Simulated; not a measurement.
# How long does CCSD(T) take for C3H6SSi?

C3H6SSi (SMILES C[SiH]1C=CS1) has 11 atoms, and is taken here as neutral and with spin multiplicity 1. A run at the CCSD(T)/def2-TZVPP level (261 basis functions) took 2.0 min, on 4 threads of an Arm Neoverse V2. Every run below took under five minutes.

Neighbour distances include: Si–S 2.18 Å, C–S 1.78 Å, Si–C 1.84 to 1.86 Å, C–C 1.34 Å. Single points, computed with an electronic-structure code. Hardware for each run: 4 threads of an Arm Neoverse V2.

| Method | Basis | Energy (hartree) | Correlation energy (hartree) | HOMO–LUMO gap (eV) | Dipole (D) | Wall time | Notes |
| --- | --- | --- | --- | --- | --- | --- | --- |
| LDA | def2-TZVPP (261 functions) | −802.04673 | – | 3.79 | – | 1.2 s |  |
| BLYP-D4 | def2-TZVPP (261 functions) | −805.63559 | – | 3.84 | – | 1.9 s |  |
| B97M-V | def2-TZVPP (261 functions) | −805.51425 | – | 4.34 | – | 8.5 s |  |
| r²SCAN-D4 | def2-TZVPP (261 functions) | −805.55939 | – | 4.25 | 1.74 | 4.6 s | also forces |
| HSE06-D4 | def2-TZVPP (261 functions) | −805.26455 | – | 5.10 | – | 3.2 s |  |
| LC-ωPBE | def2-TZVPP (261 functions) | −805.39246 | – | 10.72 | – | 2.4 s |  |
| PBE0-D4 | def2-TZVPP (261 functions) | −805.28609 | – | 5.87 | – | 3.0 s |  |
| B2PLYP | def2-TZVPP (261 functions) | −805.32325 | – | – | – | 5.5 s | 13 frozen orbitals |
| MP2 | def2-QZVPP (491 functions) | −804.49188 | −0.83987 | – | – | 21 s | 13 frozen orbitals |
| RPA@PBE | def2-TZVPP (261 functions) | −804.88983 | −1.32158 | – | – | 5.5 s | 13 frozen orbitals |
| CCSD(T) | def2-TZVPP (261 functions) | −804.49915 | −0.87247 | – | – | 2.0 min | 13 frozen orbitals |

With matching settings and hardware, B2PLYP/def2-TZVPP took about 4.6 times as long as LDA/def2-TZVPP, RPA@PBE/def2-TZVPP about 4.6 times and CCSD(T)/def2-TZVPP about 98 times. No ratio to LDA/def2-TZVPP is drawn for r²SCAN-D4/def2-TZVPP or MP2/def2-QZVPP, since the runs differ in settings.

The CCSD(T)/def2-TZVPP run was launched with `dft run in.yaml --threads 4 --pin off --events-out ev --progress --plain --max-ram 10444MiB`.

Each time is the wall time of a single run on a host shared with other jobs, which makes it rough. The times of the program are those of a development build of December 2026. Unless noted, its times include a search for a lower state from other starts. Results belong to these settings; their convergence is not shown here.
